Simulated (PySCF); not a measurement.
# C6H10AlN: results and run times by method

C6H10AlN (SMILES Cc1ccc[n+]([AlH3-])c1) has 18 atoms, and is taken here as neutral and with spin multiplicity 1. A TDDFT calculation at the PBE0/def2-SVPD level (244 basis functions) needed 51 s in PySCF, on 1 thread of an Intel Xeon Platinum 8488C (Sapphire Rapids). Every run below took under a minute.

Neighbour distances include: Al–N 1.99 Å, C–N 1.32 Å, C–C 1.38 to 1.49 Å, Al–H 1.57 to 1.58 Å. TDDFT calculations with polarisability, computed with PySCF 2.14.0 (with in-house routines). Settings: def2-SVPD (244 functions); density fitting. Hardware for each run: 1 thread of an Intel Xeon Platinum 8488C (Sapphire Rapids).

| Method | Lowest singlet excitation (eV) | HOMO–LUMO gap (eV) | Wall time | Notes |
| --- | --- | --- | --- | --- |
| KT2 | 3.18 | 3.07 | 47 s | 1 singlet |
| PBE0 | 4.13 | 5.05 | 51 s | 6 singlets and 2 triplets; also fields on a grid |

No cost ratio is given, since the runs differ in settings.

Each time is the wall time of a single run on a shared host, where other jobs can slow it. Results belong to these settings; their convergence is not shown here.
